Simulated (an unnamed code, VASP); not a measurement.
# B16P16H: results and run times by method

The system is a supercell of composition B16P16H with a charge of +1 per cell.

Cell: 33 atoms, edges of 7.878 Å, angles of 109.5°, 11.40 Å³ per atom. Single points with forces, run with the unnamed code. Settings: no spin polarisation. Hardware for each run: one NVIDIA H100 GPU and 2 threads of an AMD EPYC 7R13 (Zen 3).
- LDA (plane waves to 420 eV with PAW (an earlier set); 1×1×1 shifted mesh): 12 s; gap 2.04 eV, largest force 0.117 eV/Å
- PBE (plane waves to 420 eV with PAW (an earlier set); 2×2×2 shifted mesh): 12 s; gap 1.96 eV, largest force 0.112 eV/Å
- r²SCAN (plane waves to 500 eV with PAW (an earlier set); 1×1×1 shifted mesh): 7.2 s; gap 2.36 eV, largest force 0.302 eV/Å

No ratio to PBE is drawn for r²SCAN, since the runs differ in settings.

Cell: 33 atoms, edges of 7.878 Å, angles of 109.5°, 11.40 Å³ per atom. Its atoms' positions may differ from those above. Single points with forces and stress, computed with VASP 6.6.1. Settings: a 1×1×1 k mesh; no spin polarisation.
- PBE (plane waves to 420 eV with PAW (B, H, P); also fields on a grid): largest force 0.026 eV/Å
- r²SCANh (plane waves to 460 eV with PAW (B, H, P); PRECFOCK = Fast): largest force 0.289 eV/Å

Each step of the r²SCANh run was launched with `mpirun -np 1 vasp_gam > vasp.out`.

Each time is the wall time of a single run on a shared host, where other jobs can slow it. Other jobs may have used the GPU too. The unnamed code was a development build of December 2026, and later builds may differ in speed. Gaps lie between the cell's highest filled and lowest empty level on the k mesh. The 1×1×1 mesh is coarse, and a denser one would cost more. The results hold for the settings shown, and need not be converged.
